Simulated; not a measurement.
# Timings for InHOF: PBE, CCSD(T) and more

InHOF (SMILES [OH][In][F]) has 4 atoms, and is taken here as neutral and with spin multiplicity 2. A run at the CCSD(T)/def2-QZVPP level (226 basis functions) took 9.0 s, on one NVIDIA H100 GPU and 2 threads of an AMD EPYC 7R13 (Zen 3). Every run below took under ten seconds.

Neighbour distances: In–F 1.96 Å, In–O 2.01 Å, O–H 0.96 Å. Single points, run with an electronic-structure code. Settings: unrestricted; core potential.

| Method | Basis | Energy (hartree) | Correlation energy (hartree) | Dipole (D) | Wall time | Hardware | Notes |
| --- | --- | --- | --- | --- | --- | --- | --- |
| LDA | def2-TZVPP (126 functions) | −364.42079 | – | – | 0.86 s | 2 threads, AMD EPYC 7R13 (Zen 3) |  |
| BLYP-D4 | def2-TZVPP (126 functions) | −365.86728 | – | – | 1.6 s | 2 threads, AMD EPYC 7R13 (Zen 3) |  |
| B97M-V | def2-TZVPP (126 functions) | −365.85125 | – | – | 4.5 s | 2 threads, AMD EPYC 7R13 (Zen 3) |  |
| r²SCAN-D4 | def2-TZVPP (126 functions) | −365.90905 | – | 3.84 | 3.1 s | 2 threads, AMD EPYC 7R13 (Zen 3) | also forces |
| HSE06-D4 | def2-TZVPP (126 functions) | −365.72768 | – | – | 1.8 s | 2 threads, AMD EPYC 7R13 (Zen 3) |  |
| PBE0-D4 | def2-TZVPP (126 functions) | −365.73616 | – | – | 1.8 s | 2 threads, AMD EPYC 7R13 (Zen 3) |  |
| r²SCANh-D4 | def2-TZVPP (126 functions) | −365.88213 | – | – | 3.2 s | 2 threads, AMD EPYC 7R13 (Zen 3) |  |
| PBE-QIDH | def2-TZVPP (126 functions) | −365.50449 | – | – | 2.7 s | 2 threads, AMD EPYC 7R13 (Zen 3) | 6 frozen orbitals |
| RPA@PBE | def2-TZVPP (126 functions) | −365.26691 | −1.12170 | – | 3.3 s | 2 threads, AMD EPYC 7R13 (Zen 3) | 6 frozen orbitals |
| CCSD(T) | def2-TZVPP (126 functions) | −364.98419 | −0.77907 | – | 8.5 s | 1 × NVIDIA H100 + 2 threads, AMD EPYC 7R13 (Zen 3) | 6 frozen orbitals |
| CCSD(T) | def2-QZVPP (226 functions) | −365.20783 | −0.99212 | – | 9.0 s | 1 × NVIDIA H100 + 2 threads, AMD EPYC 7R13 (Zen 3) | 6 frozen orbitals |

No ratio to LDA/def2-TZVPP is drawn for the higher levels, because of different hardware or settings or searches for a lower state.

Another geometry was used too. Neighbour distances: In–F 1.98 Å, In–O 2.05 Å, O–H 0.97 Å. Single points, run with an electronic-structure code. Settings: def2-TZVPP (126 functions); unrestricted; core potential. Hardware for each run: 1 thread of an Arm Neoverse V2.

| Method | Energy (hartree) | Correlation energy (hartree) | Wall time | Notes |
| --- | --- | --- | --- | --- |
| PBE | −365.74757 | – | 2.8 s |  |
| HF | −364.20255 | – | 2.2 s |  |
| MP2 | −364.96423 | −0.76167 | 4.8 s | 6 frozen orbitals |

No ratio to PBE is drawn for MP2, because of searches for a lower state.

The CCSD(T)/def2-QZVPP run was launched with `dft run in.yaml --threads 2 --pin off --events-out ev --progress --plain --max-ram 22528MiB --backend cuda --devices 0, --max-vram 18GiB`.

Times are wall-clock times, each measured once on a shared host, where other jobs can slow it. Other jobs may have used the GPU too. The times of the program are those of a development build of December 2026. Unless noted, its times include a search for a lower state from other starts. Results belong to these settings; their convergence is not shown here.
